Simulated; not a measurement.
# CH6GeISi at 2 levels of theory: results, times and hardware

CH6GeISi (SMILES [SiH2+][CH2][GeH2][I]) has 10 atoms, and is taken here with a charge of +1 and with spin multiplicity 1. A run at the r²SCAN-D4/def2-SVP level (120 basis functions) finished in 2.7 s, on 2 threads of an Intel Xeon at 2.7 GHz.

Neighbour distances include: Ge–I 2.47 Å, Ge–C 2.08 Å, Si–C 1.85 Å, Ge–H 1.50 Å. Single points, computed with an electronic-structure code. Hardware for each run: 2 threads of an Intel Xeon at 2.7 GHz.
- r²SCAN-D4 (def2-SVP, 120 functions; no search from other starts; core potential): 2.7 s; energy −2705.30923 hartree
- HF (STO-3G, 65 functions): 0.94 s; energy −9228.81229 hartree

No cost ratio is given, since the runs differ in settings.

The r²SCAN-D4/def2-SVP run was launched with `dft run input.yaml --threads 2 --pin off --max-ram 4350MiB --events-out events.jsonl --progress --plain --runs-dir runs`.

Each time is the wall time of a single run on a host shared with other jobs, which makes it rough. The times of the program are those of a development build of December 2026. Unless noted, its times include a search for a lower state from other starts. The results hold for the settings shown, and need not be converged.
